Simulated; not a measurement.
# Timings for GeH3Se3F: HF and r²SCAN

GeH3Se3F (SMILES [F][GeH2][Se][Se][SeH]) has 8 atoms, and is taken here as neutral and with spin multiplicity 1. A run at the r²SCAN-D4/def2-SVP level (157 basis functions) needed 4.8 s, on 2 threads of an Arm Neoverse V1. Every run below took under ten seconds.

Neighbour distances include: Se–Se 2.30 to 2.35 Å, Ge–Se 2.35 Å, Ge–F 1.76 Å, Se–H 1.45 Å. Single points, computed with an electronic-structure code. Each run used 2 threads of an Arm Neoverse V1.
- r²SCAN-D4 (def2-SVP, 157 functions; no search from other starts): 4.8 s; energy −9382.11797 hartree, HOMO–LUMO gap 3.43 eV
- HF (STO-3G, 80 functions): 1.0 s; energy −9272.29588 hartree

No cost ratio is given, since the runs differ in settings.

The r²SCAN-D4/def2-SVP run was launched with `dft run input.yaml --threads 2 --pin off --max-ram 6090MiB --events-out events.jsonl --progress --plain --runs-dir runs`.

Times are wall-clock times, each measured once on a host shared with other jobs, which makes it rough. The program was a development build of December 2026, and later builds may differ in speed. Unless noted, its times include a search for a lower state from other starts. Results belong to these settings; their convergence is not shown here.
